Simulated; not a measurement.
# C2H5ClFGa: results and run times by method

C2H5ClFGa (SMILES [CH3][GaH][CH](F)Cl) has 10 atoms, and is taken here as neutral and with spin multiplicity 1. A run at the CCSD(T)/def2-SVP level (117 basis functions) needed 34 s, on 2 threads of an Intel Xeon at 2.5 GHz (Skylake/Cascade Lake). Every run below took under a minute.

Neighbour distances include: Ga–C 1.97 to 2.01 Å, C–Cl 1.87 Å, C–F 1.36 Å, Ga–H 1.57 Å. Single points, run with an electronic-structure code. Each one ran with 2 threads of an Intel Xeon at 2.5 GHz (Skylake/Cascade Lake).
- MP2 (def2-TZVPP, 253 functions; 17 frozen orbitals): 18 s; energy −2561.91145 hartree, correlation energy −1.01634 hartree
- CCSD(T) (def2-SVP, 117 functions; 17 frozen orbitals): 34 s; energy −2561.14861 hartree, correlation energy −0.87460 hartree

No ratio is drawn from the two times, since the runs differ in settings.

The CCSD(T)/def2-SVP run was launched with `dft run input.yaml --threads 2 --pin off --max-ram 5220MiB --events-out events.jsonl --progress --plain --runs-dir runs`.

Times are wall-clock times, each measured once on a host shared with other jobs, which makes it rough. The times of the program are those of a development build of December 2026. Unless noted, its times include a search for a lower state from other starts. The results hold for the settings shown, and need not be converged.
